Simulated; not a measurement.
# HfAs3 at 2 levels of theory: results, times and hardware

The system is a crystal of composition HfAs3. A relaxation of cell and atoms at the r²SCAN level (4 atoms, 4×4×4 k mesh) needed 11 s, on 1 thread of an AMD EPYC 9B45 (Zen 5). Every run below took under a minute.

Starting cell: 4 atoms, space group Fm-3m, edges of 5.097 Å, angles of 60°, 23.41 Å³ per atom. Relaxations of cell and atoms, run with an electronic-structure code. Settings: a 4×4×4 k mesh; no spin polarisation.
- PBE (plane waves to 420 eV with PAW): 11 s on 1 thread of an Arm Neoverse V2; relaxed volume 19.20 Å³/atom, no gap
- r²SCAN (plane waves to 500 eV with PAW): 11 s on 1 thread of an AMD EPYC 9B45 (Zen 5); relaxed volume 19.03 Å³/atom, no gap

No ratio is drawn from the two times, since the runs differ in hardware and settings.

The r²SCAN run was launched with `dft run input.yaml --threads 1 --pin off --max-ram 2560MiB --backend cpu --events-out ev --progress --plain --runs-dir out`.

Times are wall-clock times, each measured once on a host shared with other jobs, which makes it rough. The program was a development build of December 2026, and later builds may differ in speed. The results hold for the settings shown, and need not be converged.
